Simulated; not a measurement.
# Al33As32: results and run times by method

The system is a supercell of composition Al33As32 with a charge of +2 per cell. A run at the HSE06 level (65 atoms, 1×1×1 shifted k mesh) finished in 43 s, on one NVIDIA GB200 GPU and 8 threads of an Arm Neoverse V2. Every run below took under a minute.

Cell: 65 atoms, edges of 11.348 Å, angles of 90°, 22.48 Å³ per atom. Single point with forces, populations and analysis of states, computed with an electronic-structure code. Settings: plane waves to 420 eV with PAW; a 1×1×1 shifted k mesh; spin-polarised; symmetry off. HSE06 took 43 s on one NVIDIA GB200 GPU and 8 threads of an Arm Neoverse V2. Result: largest force 0.089 eV/Å.

At one k point in this cell, the results of HSE06 may be off.

Starting cell: 65 atoms, edges of 11.348 Å, angles of 90°, 22.48 Å³ per atom. Its atoms' positions may differ from those above. Relaxation of the atoms, run with an electronic-structure code. Further output: populations. Settings: plane waves to 420 eV with PAW; a 1×1×1 shifted k mesh; spin-polarised; symmetry off. PBEsol took 5.1 s on one NVIDIA GB200 GPU and 8 threads of an Arm Neoverse V2. Result: gap 0.17 eV, net moment 1.00 μB.

The HSE06 run was launched with `dft run in.yaml --threads 8 --pin off --max-ram 118750MiB --runs-dir r --events-out ev --progress --plain --backend cuda --devices 0, --max-vram 170GiB`.

Times are wall-clock times, each measured once on a host shared with other jobs, which makes it rough. Other jobs may have used the GPU too. The program was a development build of December 2026, and later builds may differ in speed. With spin, its times can include a search for a lower state. Gaps lie between the cell's highest filled and lowest empty level on the k mesh. Results belong to these settings; their convergence is not shown here.
